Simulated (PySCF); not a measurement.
# C8H9F3OS at 2 levels of theory: results, times and hardware

C8H9F3OS (SMILES COC=C1CCC1=CSC(F)(F)F) has 22 atoms, and is taken here as neutral and with spin multiplicity 1. An NMR calculation at the PBE0/pcSseg-1 level (273 basis functions) needed 56 s in PySCF, on 2 threads of an Intel Xeon at 2.6 GHz. Every run below took under a minute.

Neighbour distances include: C–S 1.76 to 1.82 Å, C–F 1.33 Å, C–O 1.33 to 1.41 Å, C–C 1.35 to 1.55 Å. NMR calculations, run with PySCF 2.14.0 (with in-house routines). Settings: pcSseg-1 (273 functions); density fitting. Hardware for each run: 2 threads of an Intel Xeon at 2.6 GHz.
- PBE0 (also field gradients and a triplet excitation): 56 s; mean C shielding 84.9 ppm, mean H shielding 27.21 ppm, HOMO–LUMO gap 4.90 eV
- mPW1PW91: 53 s; mean C shielding 83.9 ppm, mean H shielding 27.27 ppm, HOMO–LUMO gap 4.91 eV

No cost ratio is given, since the runs differ in settings.

Each time is the wall time of a single run on a shared host, where other jobs can slow it. Results belong to these settings; their convergence is not shown here.
